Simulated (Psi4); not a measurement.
# C3H2O at 3 levels of theory: results, times and hardware

C3H2O (SMILES [CH2+][C]=C=O) has 6 atoms, and is taken here with a charge of +1 and with spin multiplicity 4, which need not be its ground state. A run at the HSE06/aug-cc-pVDZ level (110 basis functions) took 64 s in Psi4, on 1 thread of an AMD EPYC 9R14 (Zen 4). Every run below took under five minutes.

Neighbour distances: C–O 1.13 Å, C–C 1.28 to 1.32 Å, C–H 1.09 to 1.10 Å. Single points, run with Psi4 1.11. Settings: unrestricted. Hardware for each run: 1 thread of an AMD EPYC 9R14 (Zen 4).
- HF (3-21G, 40 functions; also forces): 1.9 s; energy −188.08280 hartree
- B3LYP (6-31G*, 64 functions; Cartesian functions): 15 s; energy −190.19597 hartree
- HSE06 (aug-cc-pVDZ, 110 functions; also forces): 64 s; energy −190.01815 hartree

No ratio to HF/3-21G is drawn for B3LYP/6-31G* or HSE06/aug-cc-pVDZ, since the runs differ in settings.

The HSE06/aug-cc-pVDZ run was launched with `psi4 -n 1 input.in input.out`.

Each time is the wall time of a single run on a host shared with other jobs, which makes it rough. Results belong to these settings; their convergence is not shown here.
